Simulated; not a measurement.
# C2H3Al2: results and run times by method

C2H3Al2 has 7 atoms, and is taken here as neutral and with spin multiplicity 2. A run at the CCSD(T)/def2-SVP level (79 basis functions) finished in 15 s, on 1 thread of an Intel Xeon Platinum 8259CL (Cascade Lake). Every run below took under a minute.

Neighbour distances: Al–C 1.99 to 2.13 Å, C–C 1.28 Å, Al–H 1.58 Å, C–H 1.09 Å. Single points, run with an electronic-structure code. Settings: unrestricted. Each run used 1 thread of an Intel Xeon Platinum 8259CL (Cascade Lake).

| Method | Basis | Energy (hartree) | Correlation energy (hartree) | Wall time | Notes |
| --- | --- | --- | --- | --- | --- |
| MP2 | def2-TZVPP (188 functions) | −561.69746 | −0.43261 | 29 s | 12 frozen orbitals |
| CCSD(T) | def2-SVP (79 functions) | −561.42432 | −0.41672 | 15 s | 12 frozen orbitals |

No cost ratio is given, since the runs differ in settings.

Another geometry was used too. Neighbour distances: Al–C 1.98 to 2.10 Å, C–C 1.34 Å, Al–H 1.55 Å, C–H 1.08 Å. Single point, computed with an electronic-structure code. Settings: def2-SVP (79 functions); unrestricted; no search from other starts. r²SCAN-D4 took 4.8 s on 1 thread of an Intel Xeon Platinum 8259CL (Cascade Lake). Result: energy −562.44072 hartree.

The CCSD(T)/def2-SVP run was launched with `dft run input.yaml --threads 1 --pin off --max-ram 2610MiB --events-out events.jsonl --progress --plain --runs-dir runs`.

Times are wall-clock times, each measured once on a shared host, where other jobs can slow it. The times of the program are those of a development build of December 2026. Unless noted, its times include a search for a lower state from other starts. Results belong to these settings; their convergence is not shown here.
